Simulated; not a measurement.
# What HF and r²SCAN cost for CH3BCl2Ga

CH3BCl2Ga has 8 atoms, and is taken here with a charge of +1 and with spin multiplicity 1. A run at the r²SCAN-D4/def2-SVP level (111 basis functions) needed 1.7 s, on 2 threads of an Intel Xeon Platinum 8488C (Sapphire Rapids). Every run below took under ten seconds.

Neighbour distances include: Ga–Cl 2.08 Å, Ga–B 2.17 Å, C–Cl 1.79 Å, B–Cl 1.87 Å. Single points, run with an electronic-structure code. Hardware for each run: 2 threads of an Intel Xeon Platinum 8488C (Sapphire Rapids).

| Method | Basis | Energy (hartree) | HOMO–LUMO gap (eV) | Wall time | Notes |
| --- | --- | --- | --- | --- | --- |
| r²SCAN-D4 | def2-SVP (111 functions) | −2909.08355 | 5.43 | 1.7 s | no search from other starts |
| HF | STO-3G (49 functions) | −2873.39368 | – | 0.50 s |  |

No cost ratio is given, since the runs differ in settings.

The r²SCAN-D4/def2-SVP run was launched with `dft run input.yaml --threads 2 --pin off --max-ram 4350MiB --events-out events.jsonl --progress --plain --runs-dir runs`.

Times are wall-clock times, each measured once on a shared host, where other jobs can slow it. The times of the program are those of a development build of December 2026. Unless noted, its times include a search for a lower state from other starts. Results belong to these settings; their convergence is not shown here.
